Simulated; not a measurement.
# How long does CCSDT(Q) take for GeSiH5?

GeSiH5 has 7 atoms, and is taken here with a charge of +1 and with spin multiplicity 3, which need not be its ground state. A run at the CCSDT(Q)/cc-pVDZ level (70 basis functions) finished in 81 s, on 1 thread of an AMD EPYC 7B13 (Zen 3). Every run below took under five minutes.

Neighbour distances: Ge–Si 2.37 Å, Ge–H 1.54 Å, Si–H 1.49 Å. Single points, run with an electronic-structure code. Settings: cc-pVDZ (70 functions). Each one ran with 1 thread of an AMD EPYC 7B13 (Zen 3).

| Method | Energy (hartree) | Correlation energy (hartree) | Wall time | Notes |
| --- | --- | --- | --- | --- |
| BLYP | −2369.06267 | – | 9.0 s | unrestricted |
| PBE | −2368.54618 | – | 9.0 s | unrestricted |
| r²SCAN | −2368.98139 | – | 15 s | unrestricted; also forces |
| HF | −2366.76592 | – | 1.4 s | unrestricted |
| B3LYP | −2369.08961 | – | 4.0 s | unrestricted |
| ωB97M-V | −2368.85447 | – | 16 s | unrestricted; also forces |
| ωB97X-V | −2368.77399 | – | 12 s | unrestricted |
| B2PLYP | −2368.46051 | – | 4.7 s | 19 frozen orbitals; unrestricted |
| RPA@PBE | −2367.11445 | −0.38654 | 13 s | 19 frozen orbitals; unrestricted |
| SC-NEVPT2(10,10) | −2366.93947 | – | 18 s | frozen core; restricted open-shell |
| CCSD(T) | −2366.98600 | −0.22008 | 15 s | 19 frozen orbitals; unrestricted; also forces |
| CCSDT(Q) | −2366.98765 | −0.22172 | 81 s | 19 frozen orbitals; unrestricted |

No ratio to PBE is drawn for the higher levels, because of different settings or searches for a lower state. CCSDT(Q) lies 1.65 millihartree below CCSD(T).

The CCSDT(Q) run was launched with `dft run in.yaml --threads 1 --pin off --events-out ev --progress --plain --max-ram 2393MiB`.

Each time is the wall time of a single run on a shared host, where other jobs can slow it. The program was a development build of December 2026, and later builds may differ in speed. Unless noted, its times include a search for a lower state from other starts. Results belong to these settings; their convergence is not shown here.
